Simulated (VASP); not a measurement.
# Timings for Si3P4: PBE, HSE06 and more

The system is a crystal of composition Si3P4. A run at the HSE06 level (7 atoms, 6×6×6 k mesh) finished in 62 min in VASP, with 4 MPI ranks on an Intel Xeon Platinum 8488C (Sapphire Rapids).

Cell: 7 atoms, space group I-42m, edges of 6.271 Å, angles of 131.8°, 131.8° and 70.5°, 19.18 Å³ per atom. Single points with forces and stress, computed with VASP 6.6.1. Settings: plane waves to 520 eV with PAW (P, Si); no spin polarisation.

| Method | k mesh | Gap (eV) | Pressure (GPa) | Largest force (eV/Å) | Wall time | Hardware | Notes |
| --- | --- | --- | --- | --- | --- | --- | --- |
| PBE | 6×6×6 | 0.37 | 0.0 | 0.005 | 22 s | 4 MPI ranks, Intel Xeon Platinum 8488C (Sapphire Rapids) | also fields on a grid |
| r²SCAN | 8×8×8 | 0.60 | −1.8 | 0.312 | 2.2 min | 4 MPI ranks, Intel Xeon 6975P-C (Granite Rapids) |  |
| HSE06 | 6×6×6 | 1.00 | −2.5 | 0.279 | 62 min | 4 MPI ranks, Intel Xeon Platinum 8488C (Sapphire Rapids) | PRECFOCK = Fast |

No ratio to PBE is drawn for r²SCAN or HSE06, since the runs differ in hardware or settings. From PBE to HSE06 the gap goes from 0.37 to 1.00 eV. The time of HSE06 includes a first step with PBE, which took 20 s. A busy host probably lengthened the run of HSE06.

Each step of the HSE06 run was launched with `mpirun -np 4 vasp_std > vasp.out`.

Times are wall-clock times, each measured once on a host shared with other jobs, which makes it rough. Gaps are read on the k mesh, which can miss the band edges. The results hold for the settings shown, and need not be converged.
